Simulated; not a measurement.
# Ti3As: results and run times by method

The system is a crystal of composition Ti3As. A relaxation of cell and atoms at the r²SCAN level (4 atoms, 6×6×6 k mesh) took 19 s, on 1 thread of a virtual AMD Turin (Zen 5).

Starting cell: 4 atoms, space group Fm-3m, edges of 4.576 Å, angles of 60°, 16.94 Å³ per atom. Relaxations of cell and atoms, run with an electronic-structure code. Settings: a 6×6×6 k mesh; no spin polarisation.
- PBE (plane waves to 420 eV with PAW): 13 s on 1 thread of an Arm Neoverse V1; relaxed volume 15.66 Å³/atom, no gap
- r²SCAN (plane waves to 500 eV with PAW): 19 s on 1 thread of a virtual AMD Turin (Zen 5); relaxed volume 15.43 Å³/atom, no gap

No cost ratio is given, since the runs differ in hardware and settings.

The r²SCAN run was launched with `dft run input.yaml --threads 1 --pin off --max-ram 3072MiB --backend cpu --events-out ev --progress --plain --runs-dir out`.

Each time is the wall time of a single run on a host shared with other jobs, which makes it rough. The program was a development build of December 2026, and later builds may differ in speed. The results hold for the settings shown, and need not be converged.
